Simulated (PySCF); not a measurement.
# How long does PBE0 take for C2H5F3N?

C2H5F3N (SMILES [NH3+]CC(F)(F)F) has 11 atoms, and is taken here with a charge of +1 and with spin multiplicity 1. An NMR calculation at the PBE0/pcSseg-1 level (127 basis functions) took 9.0 s in PySCF, on 1 thread of an Arm Neoverse V2. Every run below took under a minute.

Neighbour distances include: C–F 1.31 to 1.34 Å, C–N 1.48 Å, C–C 1.55 Å, N–H 1.03 Å. NMR calculations with field gradients, computed with PySCF 2.14.0 (with in-house routines). Settings: density fitting. Each one ran with 1 thread of an Arm Neoverse V2.

| Method | Basis | Mean C shielding (ppm) | Mean H shielding (ppm) | HOMO–LUMO gap (eV) | Wall time | Notes |
| --- | --- | --- | --- | --- | --- | --- |
| PBE0 | pcSseg-1 (127 functions) | 97.6 | 26.63 | 10.81 | 9.0 s |  |
| ωB97X-D | IGLO-II (162 functions) | 98.4 | 27.05 | 16.03 | 14 s | continuum solvent, water |

No ratio is drawn from the two times, since the runs differ in settings.

Times are wall-clock times, each measured once on a host shared with other jobs, which makes it rough. The results hold for the settings shown, and need not be converged.
